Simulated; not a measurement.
# C2H4N at 13 levels of theory: results, times and hardware

C2H4N has 7 atoms, and is taken here as neutral and with spin multiplicity 2. A run at the CCSDT(Q)/cc-pVDZ level (62 basis functions) needed 25 s, on one NVIDIA H100 GPU and 2 threads of an AMD EPYC 7R13 (Zen 3).

Neighbour distances: C–N 1.16 Å, C–H 1.09 to 1.27 Å. No bond of normal length joins CH3 and CHN, which come within 1.54 Å. The geometry need not be a minimum. Single points, computed with an electronic-structure code. Settings: cc-pVDZ (62 functions).

| Method | Energy (hartree) | Correlation energy (hartree) | Dipole (D) | Wall time | Hardware | Notes |
| --- | --- | --- | --- | --- | --- | --- |
| LDA | −132.02706 | – | – | 0.54 s | 1 thread, AMD EPYC 7R13 (Zen 3) | unrestricted |
| PBE | −133.07061 | – | – | 1.1 s | 1 thread, AMD EPYC 7R13 (Zen 3) | unrestricted |
| B97M-V | −133.23498 | – | – | 3.9 s | 1 thread, AMD EPYC 7R13 (Zen 3) | unrestricted |
| r²SCAN | −133.16541 | – | 4.40 | 2.4 s | 1 thread, AMD EPYC 7R13 (Zen 3) | unrestricted; also forces |
| HF | −132.40717 | – | – | 0.98 s | 1 thread, AMD EPYC 7R13 (Zen 3) | unrestricted |
| B3LYP | −133.24751 | – | – | 1.4 s | 1 thread, AMD EPYC 7R13 (Zen 3) | unrestricted |
| PBE0 | −133.07820 | – | 4.53 | 1.6 s | 1 thread, AMD EPYC 7R13 (Zen 3) | unrestricted; also forces |
| ωB97M-V | −133.17445 | – | 4.62 | 5.5 s | 1 thread, AMD EPYC 7R13 (Zen 3) | unrestricted; also forces |
| B2PLYP | −133.10288 | – | – | 1.6 s | 1 thread, AMD EPYC 7R13 (Zen 3) | 3 frozen orbitals; unrestricted |
| RPA@PBE | −133.07358 | −0.69884 | – | 1.5 s | 1 thread, AMD EPYC 7R13 (Zen 3) | 3 frozen orbitals; unrestricted |
| SC-NEVPT2(3,3) | −132.82836 | – | – | 1.5 s | 1 thread, AMD EPYC 7R13 (Zen 3) | frozen core; restricted open-shell |
| CCSD(T) | −132.87782 | −0.47762 | – | 18 s | 1 thread, AMD EPYC 7R13 (Zen 3) | 3 frozen orbitals; restricted open-shell; also forces |
| CCSDT(Q) | −132.88029 | −0.47312 | – | 25 s | 1 × NVIDIA H100 + 2 threads, AMD EPYC 7R13 (Zen 3) | 3 frozen orbitals; unrestricted |

No ratio to PBE is drawn for the higher levels, because of different hardware or settings or searches for a lower state.

The CCSDT(Q) run was launched with `dft run in.yaml --threads 2 --pin off --events-out ev --progress --plain --max-ram 23808MiB --backend cuda --devices 0, --max-vram 18GiB`.

Each time is the wall time of a single run on a host shared with other jobs, which makes it rough. Other jobs may have used the GPU too. The times of the program are those of a development build of December 2026. Unless noted, its times include a search for a lower state from other starts. Results belong to these settings; their convergence is not shown here.
